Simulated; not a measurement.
# How long does PBE0 take for Sn31H36?

Sn31H36 has 67 atoms, and is taken here with a charge of +1 and with spin multiplicity 2. A run at the PBE0-D4/def2-SVP level (986 basis functions) finished in 86 s, on one NVIDIA H100 GPU and 11 threads of an AMD EPYC 7R13 (Zen 3). Every run below took under five minutes.

Neighbour distances: Sn–Sn 2.80 to 2.82 Å, Sn–H 1.72 to 1.73 Å. Single points, run with an electronic-structure code. Settings: def2-SVP (986 functions); unrestricted; no search from other starts; density fitting; core potential. Hardware for each run: one NVIDIA H100 GPU and 11 threads of an AMD EPYC 7R13 (Zen 3).

| Method | Energy (hartree) | Wall time | Notes |
| --- | --- | --- | --- |
| LDA | −6654.91295 | 21 s | started from an earlier run |
| PBE-D4 | −6665.47532 | 26 s | started from an earlier run |
| PBE0-D4 | −6665.83406 | 86 s |  |

No ratio to PBE-D4 is drawn for PBE0-D4, since the runs differ in settings.

The PBE0-D4 run was launched with `dft run in.yaml --threads 11 --pin off --events-out ev --progress --plain --max-ram 174080MiB --backend cuda --devices 0, --max-vram 75GiB`.

Times are wall-clock times, each measured once on a host shared with other jobs, which makes it rough. The program was a development build of December 2026, and later builds may differ in speed. The results hold for the settings shown, and need not be converged.
